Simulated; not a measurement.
The cost of calculations on VMoS4

The system is a crystal of composition VMoS4. A run at the r²SCAN level (6 atoms, 12×12×4 k mesh) finished in 3.4 min, on 1 thread of an Intel Xeon at 2.7 GHz. Every run below took under five minutes.

Cell: 6 atoms, space group P-6m2, edges of 3.177, 3.177 and 14.899 Å, angles of 90°, 90° and 120°, 21.71 Å³ per atom. Single points with forces, stress, bands on a path, DOS, Bader charges and populations, computed with an electronic-structure code. Settings: a 12×12×4 k mesh; no spin polarisation. Each one ran with 1 thread of an Intel Xeon at 2.7 GHz.

Method  Basis        Gap (eV)  Pressure (GPa)  Largest force (eV/Å)  Wall time  Notes
PBE     PAW, 420 eV  none      0.0             0.002                 2.3 min    also fields on a grid
r²SCAN  PAW, 500 eV  none      −1.0            0.223                 3.4 min

No cost ratio is given, since the runs differ in settings.

The r²SCAN run was launched with:
    dft run input.yaml --threads 1 --pin off --max-ram 2560MiB --backend cpu --events-out ev --progress --plain --runs-dir out

Times are wall-clock times, each measured once on a host shared with other jobs, which makes it rough. The program was a development build of December 2026, and later builds may differ in speed. The results hold for the settings shown, and need not be converged.
